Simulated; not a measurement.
Timings for C5H11PS: HF and r²SCAN

C5H11PS (SMILES CP1CCSCC1) has 18 atoms, and is taken here as neutral and with spin multiplicity 1. A run at the r²SCAN-D4/def2-SVP level (161 basis functions) finished in 2.7 s, on 4 threads of an Arm Neoverse V1. Every run below took under ten seconds.

Neighbour distances: C–S 1.82 Å, C–P 1.85 to 1.87 Å, C–C 1.52 Å, C–H 1.09 to 1.10 Å. Single points, run with an electronic-structure code. Hardware for each run: 4 threads of an Arm Neoverse V1.

Method     Basis                     Energy (hartree)  Wall time  Notes
r²SCAN-D4  def2-SVP (161 functions)  −936.15690        2.7 s      no search from other starts
HF         STO-3G (54 functions)     −923.58222        0.24 s

No ratio is drawn from the two times, since the runs differ in settings.

The r²SCAN-D4/def2-SVP run was launched with:
    dft run input.yaml --threads 4 --pin off --max-ram 7830MiB --events-out events.jsonl --progress --plain --runs-dir runs

Times are wall-clock times, each measured once on a shared host, where other jobs can slow it. The program was a development build of December 2026, and later builds may differ in speed. Unless noted, its times include a search for a lower state from other starts. The results hold for the settings shown, and need not be converged.
